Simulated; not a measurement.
# C3H9Al: results and run times by method

C3H9Al has 13 atoms, and is taken here with a charge of +1 and with spin multiplicity 2. A run at the CCSD/aug-cc-pVDZ level (177 basis functions) needed 34 s, on 4 threads of an Intel Xeon Platinum 8488C (Sapphire Rapids). Every run below took under a minute.

Neighbour distances: Al–C 1.97 Å, C–C 1.53 to 1.54 Å, Al–H 1.59 Å, C–H 1.10 to 1.11 Å. Single points, run with an electronic-structure code. Settings: def2-TZVP (184 functions); unrestricted; no search from other starts; started from an earlier run. Each run used 4 threads of an Intel Xeon Platinum 8259CL (Cascade Lake).
- PBE-D4: 2.6 s; energy −361.53855 hartree
- r²SCAN-D4: 4.5 s; energy −361.74058 hartree
- PBE0-D4: 3.5 s; energy −361.57969 hartree

No ratio to PBE-D4 is drawn for r²SCAN-D4 or PBE0-D4, because of a start from an earlier run.

Another geometry was used too. Neighbour distances: Al–C 1.96 Å, C–C 1.52 to 1.53 Å, Al–H 1.59 Å, C–H 1.09 to 1.10 Å. Single point, run with an electronic-structure code. Settings: aug-cc-pVDZ (177 functions); unrestricted; density fitting. CCSD (8 frozen orbitals) took 34 s on 4 threads of an Intel Xeon Platinum 8488C (Sapphire Rapids). Result: energy −360.98663 hartree, correlation energy −0.56095 hartree.

The CCSD/aug-cc-pVDZ run was launched with `dft run in.yaml --threads 4 --pin off --events-out ev --progress --plain --max-ram 10444MiB`.

Each time is the wall time of a single run on a shared host, where other jobs can slow it. The program was a development build of December 2026, and later builds may differ in speed. Unless noted, its times include a search for a lower state from other starts. The results hold for the settings shown, and need not be converged.
